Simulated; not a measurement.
# CH2SiSn at 3 levels of theory: results, times and hardware

CH2SiSn has 5 atoms, and is taken here with a charge of +1 and with spin multiplicity 2. A run at the CCSD(T)/def2-SVP level (68 basis functions) needed 7.5 s, on 1 thread of an Intel Xeon 6975P-C (Granite Rapids). Every run below took under a minute.

Neighbour distances: Sn–C 2.07 Å, Si–C 1.74 Å, Si–H 1.50 Å, C–H 1.11 Å. Single points, run with an electronic-structure code. Settings: unrestricted; core potential. Each run used 1 thread of an Intel Xeon 6975P-C (Granite Rapids).

| Method | Basis | Energy (hartree) | Correlation energy (hartree) | Wall time | Notes |
| --- | --- | --- | --- | --- | --- |
| MP2 | def2-TZVPP (151 functions) | −541.55304 | −0.53135 | 20 s | 10 frozen orbitals |
| CCSD(T) | def2-SVP (68 functions) | −541.18999 | −0.32039 | 7.5 s | 10 frozen orbitals |

No cost ratio is given, since the runs differ in settings.

Another geometry was used too. Neighbour distances: Sn–C 2.15 Å, Si–C 1.81 Å, Si–H 1.48 Å, C–H 1.10 Å. Single point, computed with an electronic-structure code. Settings: def2-SVP (68 functions); unrestricted; no search from other starts; core potential. r²SCAN-D4 took 1.8 s on 1 thread of an Intel Xeon 6975P-C (Granite Rapids). Result: energy −542.63852 hartree.

The CCSD(T)/def2-SVP run was launched with `dft run input.yaml --threads 1 --pin off --max-ram 2610MiB --events-out events.jsonl --progress --plain --runs-dir runs`.

Times are wall-clock times, each measured once on a host shared with other jobs, which makes it rough. The times of the program are those of a development build of December 2026. Unless noted, its times include a search for a lower state from other starts. The results hold for the settings shown, and need not be converged.
